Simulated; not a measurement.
# Timings for K2SnBr6: PBE and r²SCAN

The system is a crystal of composition K2SnBr6. A run at the r²SCAN level (18 atoms, 4×4×3 k mesh) took 87 s, on 1 thread of an Intel Xeon Platinum 8488C (Sapphire Rapids).

Cell: 18 atoms, space group P4/mnc, edges of 7.351, 7.351 and 11.106 Å, angles of 90°, 33.34 Å³ per atom. Single points with forces, stress, populations and field gradients, run with an electronic-structure code. Settings: a 4×4×3 k mesh; no spin polarisation. Hardware for each run: 1 thread of an Intel Xeon Platinum 8488C (Sapphire Rapids).

| Method | Basis | Gap (eV) | Pressure (GPa) | Largest force (eV/Å) | Wall time |
| --- | --- | --- | --- | --- | --- |
| PBE | PAW, 420 eV | 1.66 | 1.1 | 0.178 | 59 s |
| r²SCAN | PAW, 500 eV | 2.04 | 0.0 | 0.016 | 87 s |

No cost ratio is given, since the runs differ in settings.

The r²SCAN run was launched with `dft run input.yaml --threads 1 --pin off --max-ram 2560MiB --backend cpu --events-out ev --progress --plain --runs-dir out`.

Times are wall-clock times, each measured once on a host shared with other jobs, which makes it rough. The times of the program are those of a development build of December 2026. Gaps are read on the k mesh, which can miss the band edges. Results belong to these settings; their convergence is not shown here.
